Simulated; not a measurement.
# What PBE and CCSD(T) cost for CH2BNSe

CH2BNSe has 6 atoms, and is taken here as neutral and with spin multiplicity 1. A run at the CCSD(T)/def2-TZVPP level (169 basis functions) took 45 s, on 2 threads of an Arm Neoverse V2.

Neighbour distances: C–Se 1.71 Å, C–N 1.19 Å, B–N 1.40 Å, B–H 1.19 Å. Single points, computed with an electronic-structure code. Settings: def2-TZVPP (169 functions). Each run used 2 threads of an Arm Neoverse V2.
- PBE-D4: 1.4 s; energy −2520.00433 hartree
- r²SCAN-D4: 3.3 s; energy −2520.43287 hartree
- B3LYP-D4: 2.0 s; energy −2520.56342 hartree
- PBE0-D4: 2.0 s; energy −2520.08094 hartree, HOMO–LUMO gap 4.51 eV
- ωB97M-V: 6.5 s; energy −2520.32856 hartree
- CCSD(T) (12 frozen orbitals): 45 s; energy −2518.81182 hartree, correlation energy −0.75218 hartree

At the same numerical settings on the same kind of machine, r²SCAN-D4 took about 2.3 times as long as PBE-D4, ωB97M-V about 4.7 times and CCSD(T) about 32 times.

The CCSD(T) run was launched with `dft run in.yaml --threads 2 --pin off --events-out ev --progress --plain --max-ram 4352MiB`.

Times are wall-clock times, each measured once on a host shared with other jobs, which makes it rough. The times of the program are those of a development build of December 2026. Unless noted, its times include a search for a lower state from other starts. Results belong to these settings; their convergence is not shown here.
